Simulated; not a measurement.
GaAlSiH3Cl at 3 levels of theory: results, times and hardware

GaAlSiH3Cl (SMILES [Cl][AlH][SiH2][Ga]) has 7 atoms, and is taken here as neutral and with spin multiplicity 1. A run at the CCSD(T)/def2-SVP level (101 basis functions) finished in 20 s, on 1 thread of an Intel Xeon at 2.5 GHz (Skylake/Cascade Lake). Every run below took under a minute.

Neighbour distances include: Ga–Si 2.64 Å, Al–Cl 2.18 Å, Al–Si 2.39 Å, Si–H 1.50 to 1.51 Å. Single points, run with an electronic-structure code. Each one ran with 1 thread of an Intel Xeon at 2.5 GHz (Skylake/Cascade Lake).

Method   Basis                       Energy (hartree)  Correlation energy (hartree)  HOMO–LUMO gap (eV)  Dipole (D)  Wall time  Notes
PBE0     def2-TZVPD (213 functions)  −2918.21817       –                             3.46                1.17        34 s       also forces
MP2      def2-TZVPP (216 functions)  −2916.01376       −0.58932                      –                   –           21 s       24 frozen orbitals
CCSD(T)  def2-SVP (101 functions)    −2915.37500       −0.54053                      –                   –           20 s       24 frozen orbitals

No ratio to PBE0/def2-TZVPD is drawn for MP2/def2-TZVPP or CCSD(T)/def2-SVP, since the runs differ in settings.

The CCSD(T)/def2-SVP run was launched with:
    dft run input.yaml --threads 1 --pin off --max-ram 2610MiB --events-out events.jsonl --progress --plain --runs-dir runs

Each time is the wall time of a single run on a shared host, where other jobs can slow it. The times of the program are those of a development build of December 2026. Unless noted, its times include a search for a lower state from other starts. Results belong to these settings; their convergence is not shown here.
